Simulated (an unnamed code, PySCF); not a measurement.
What CCSD(T) cost for SnSiH3OF3

SnSiH3OF3 (SMILES [F][Sn]([F])([F])[O][SiH3]) has 9 atoms, and is taken here as neutral and with spin multiplicity 1. A run at the CCSD(T)/def2-TZVPP level (258 basis functions) finished in 4.9 min in the unnamed code, on 8 threads of an Arm Neoverse V1.

Neighbour distances: Sn–F 1.88 Å, Sn–O 1.90 Å, Si–O 1.65 Å, Si–H 1.48 Å. Single points, run with the unnamed code. Settings: core potential. Hardware for each run: 8 threads of an Arm Neoverse V1.

Method      Basis                       Energy (hartree)  Correlation energy (hartree)  HOMO–LUMO gap (eV)  Dipole (D)  Wall time  Notes
BLYP-D4     def2-TZVPP (258 functions)  −880.60564        –                             3.90                –           1.8 s
revPBE-D4   def2-TZVPP (258 functions)  −880.54393        –                             4.07                –           1.8 s
B97M-V      def2-TZVPP (258 functions)  −880.47650        –                             4.57                –           7.0 s
r²SCAN-D4   def2-TZVPP (258 functions)  −880.57775        –                             4.57                1.98        3.8 s      also forces
HF          def2-TZVP (229 functions)   −877.54645        –                             –                   –           1.3 s
HSE06-D4    def2-TZVPP (258 functions)  −880.17070        –                             5.66                –           3.0 s
PBE0-D4     def2-TZVPP (258 functions)  −880.19448        –                             6.44                –           2.8 s
r²SCANh-D4  def2-TZVPP (258 functions)  −880.54091        –                             5.47                –           4.2 s
PBE-QIDH    def2-TZVPP (258 functions)  −879.87021        –                             –                   –           5.5 s      13 frozen orbitals
MP2         def2-QZVPP (470 functions)  −879.31952        −1.73919                      –                   –           14 s       13 frozen orbitals
RPA@PBE     def2-TZVPP (258 functions)  −879.58466        −2.14322                      –                   –           6.5 s      13 frozen orbitals
CCSD(T)     def2-TZVPP (258 functions)  −879.02080        −1.47377                      –                   –           4.9 min    13 frozen orbitals

With matching settings and hardware, CCSD(T)/def2-TZVPP took about 42 times as long as B97M-V/def2-TZVPP. No ratio to B97M-V/def2-TZVPP is drawn for the other higher levels, because of different settings or possibly different loads on the hosts.

Another geometry was used too. Neighbour distances: Sn–F 1.88 to 1.89 Å, Sn–O 1.90 Å, Si–O 1.66 Å, Si–H 1.48 to 1.49 Å. Single points, computed with PySCF 2.14.0. Settings: density fitting; core potential. Each run used 2 threads of an Intel Xeon 6975P-C (Granite Rapids).

Method     Basis                       Energy (hartree)  Correlation energy (hartree)  HOMO–LUMO gap (eV)  Dipole (D)  Notes
PBE-D4     def2-TZVPP (258 functions)  −880.16389        –                             3.95                1.93
r²SCAN-D4  def2-TZVPP (258 functions)  −880.57796        –                             4.56                1.96
ωB97M-V    def2-TZVPP (258 functions)  −880.51601        –                             10.85               1.98
B2PLYP     def2-TZVPP (258 functions)  −880.14968        –                             –                   –           13 frozen orbitals
MP2        def2-TZVPP (258 functions)  −878.96906        −1.42219                      –                   –           13 frozen orbitals
CCSD(T)    def2-SVP (115 functions)    −877.92385        −0.99607                      –                   –           13 frozen orbitals

The CCSD(T)/def2-TZVPP run was launched with:
    dft run in.yaml --threads 8 --pin off --events-out ev --progress --plain --max-ram 18278MiB

Times are wall-clock times, each measured once on a shared host, where other jobs can slow it. The unnamed code was a development build of December 2026, and later builds may differ in speed. Unless noted, its times include a search for a lower state from other starts. Results belong to these settings; their convergence is not shown here.
